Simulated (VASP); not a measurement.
# LaPt3Si at 3 levels of theory: results, times and hardware

The system is a crystal of composition LaPt3Si. A run at the r²SCAN level (5 atoms, 7×7×5 k mesh) finished in 18 min in VASP, with 1 MPI rank on an Intel Xeon Platinum 8375C (Ice Lake).

Cell: 5 atoms, space group P4mm, edges of 4.143, 4.143 and 5.454 Å, angles of 90°, 18.72 Å³ per atom. Single points with forces and stress, run with VASP 6.6.1. Settings: no spin polarisation. Hardware for each run: 1 MPI rank on an Intel Xeon Platinum 8375C (Ice Lake).

| Method | Basis | k mesh | Gap (eV) | Pressure (GPa) | Largest force (eV/Å) | Wall time | Notes |
| --- | --- | --- | --- | --- | --- | --- | --- |
| LDA | PAW (La, Pt, Si), 500 eV | 7×7×6 | none | −6.6 | 0.140 | 97 s |  |
| PBE | PAW (La, Pt, Si), 520 eV | 7×7×5 | none | 2.4 | 0.097 | 4.7 min |  |
| r²SCAN | PAW (La, Pt, Si), 520 eV | 7×7×5 | none | 0.0 | 0.019 | 18 min | also bands on a path |

No ratio to PBE is drawn for r²SCAN, since the runs differ in settings.

The r²SCAN run was launched with `mpirun -np 1 vasp_std > vasp.out`.

Each time is the wall time of a single run on a host shared with other jobs, which makes it rough. Results belong to these settings; their convergence is not shown here.
